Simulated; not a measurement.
# C7H7NS at 3 levels of theory: results, times and hardware

C7H7NS (SMILES C=Cc1ncccc1S) has 16 atoms, and is taken here as neutral and with spin multiplicity 1. A run at the CCSD(T)/def2-SVP level (165 basis functions) took 3.1 min, on 2 threads of an Intel Xeon at 2.5 GHz (Skylake/Cascade Lake).

Neighbour distances include: C–S 1.79 Å, C–N 1.33 to 1.35 Å, C–C 1.35 to 1.47 Å, S–H 1.36 Å. Single points, run with an electronic-structure code. Hardware for each run: 2 threads of an Intel Xeon at 2.5 GHz (Skylake/Cascade Lake).
- MP2 (def2-TZVPP, 388 functions; 13 frozen orbitals): 78 s; energy −722.70485 hartree, correlation energy −1.47996 hartree
- CCSD(T) (def2-SVP, 165 functions; 13 frozen orbitals): 3.1 min; energy −722.05311 hartree, correlation energy −1.32011 hartree

No ratio is drawn from the two times, since the runs differ in settings.

Another geometry was used too. Neighbour distances include: C–S 1.77 Å, C–N 1.32 to 1.33 Å, C–C 1.33 to 1.47 Å, S–H 1.33 Å. Single point, run with an electronic-structure code. Settings: def2-SVP (165 functions); no search from other starts. r²SCAN-D4 took 7.8 s on 2 threads of an Intel Xeon at 2.5 GHz (Skylake/Cascade Lake). Result: energy −723.29382 hartree, HOMO–LUMO gap 3.61 eV.

The CCSD(T)/def2-SVP run was launched with `dft run input.yaml --threads 2 --pin off --max-ram 5220MiB --events-out events.jsonl --progress --plain --runs-dir runs`.

Each time is the wall time of a single run on a host shared with other jobs, which makes it rough. The times of the program are those of a development build of December 2026. Unless noted, its times include a search for a lower state from other starts. The results hold for the settings shown, and need not be converged.
